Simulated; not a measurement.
# Timings for C3HClFNS: r²SCAN, CCSD(T) and more

C3HClFNS (SMILES Fc1nc(Cl)cs1) has 8 atoms, and is taken here as neutral and with spin multiplicity 1. A run at the CCSD(T)/def2-SVP level (111 basis functions) finished in 16 s, on 2 threads of an Arm Neoverse V1. Every run below took under a minute.

Neighbour distances include: C–Cl 1.73 Å, C–S 1.74 to 1.75 Å, C–F 1.32 Å, C–N 1.28 to 1.37 Å. Single points, computed with an electronic-structure code. Hardware for each run: 2 threads of an Arm Neoverse V1.

| Method | Basis | Energy (hartree) | Correlation energy (hartree) | Wall time | Notes |
| --- | --- | --- | --- | --- | --- |
| MP2 | def2-TZVPP (253 functions) | −1126.46756 | −1.26686 | 9.3 s | 15 frozen orbitals |
| CCSD(T) | def2-SVP (111 functions) | −1125.63980 | −1.06049 | 16 s | 15 frozen orbitals |

No cost ratio is given, since the runs differ in settings.

Another geometry was used too. Neighbour distances include: C–Cl 1.70 Å, C–S 1.72 to 1.74 Å, C–F 1.31 Å, C–N 1.28 to 1.36 Å. Single point, computed with an electronic-structure code. Settings: def2-SVP (111 functions); no search from other starts. r²SCAN-D4 took 2.5 s on 2 threads of an Arm Neoverse V1. Result: energy −1127.22596 hartree, HOMO–LUMO gap 4.52 eV.

The CCSD(T)/def2-SVP run was launched with `dft run input.yaml --threads 2 --pin off --max-ram 5220MiB --events-out events.jsonl --progress --plain --runs-dir runs`.

Each time is the wall time of a single run on a host shared with other jobs, which makes it rough. The times of the program are those of a development build of December 2026. Unless noted, its times include a search for a lower state from other starts. The results hold for the settings shown, and need not be converged.
